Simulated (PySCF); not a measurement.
# C4H6O2Si at 3 levels of theory: results, times and hardware

C4H6O2Si (SMILES C#CCC(=O)O[SiH3]) has 13 atoms, and is taken here as neutral and with spin multiplicity 1. An NMR calculation at the PBE0/pcSseg-1 level (156 basis functions) took 26 s in PySCF, on 1 thread of an Arm Neoverse N1. Every run below took under five minutes.

Neighbour distances include: Si–O 1.66 Å, C–O 1.20 to 1.32 Å, C–C 1.20 to 1.52 Å, Si–H 1.45 to 1.46 Å. NMR calculations, computed with PySCF 2.14.0 (with in-house routines). Settings: density fitting. Hardware for each run: 1 thread of an Arm Neoverse N1.

| Method | Basis | Mean C shielding (ppm) | Mean H shielding (ppm) | HOMO–LUMO gap (eV) | Wall time | Notes |
| --- | --- | --- | --- | --- | --- | --- |
| BLYP | 6-311+G(2d,p) (233 functions) | 92.3 | 28.12 | 4.99 | 64 s |  |
| PBE0 | pcSseg-1 (156 functions) | 95.6 | 27.90 | 7.62 | 26 s | also field gradients |
| X3LYP | ANO-RCC-VDZP (132 functions) | 101.9 | 27.88 | 7.11 | 44 s | also field gradients |

No ratio to BLYP/6-311+G(2d,p) is drawn for PBE0/pcSseg-1 or X3LYP/ANO-RCC-VDZP, since the runs differ in settings.

Times are wall-clock times, each measured once on a shared host, where other jobs can slow it. Results belong to these settings; their convergence is not shown here.
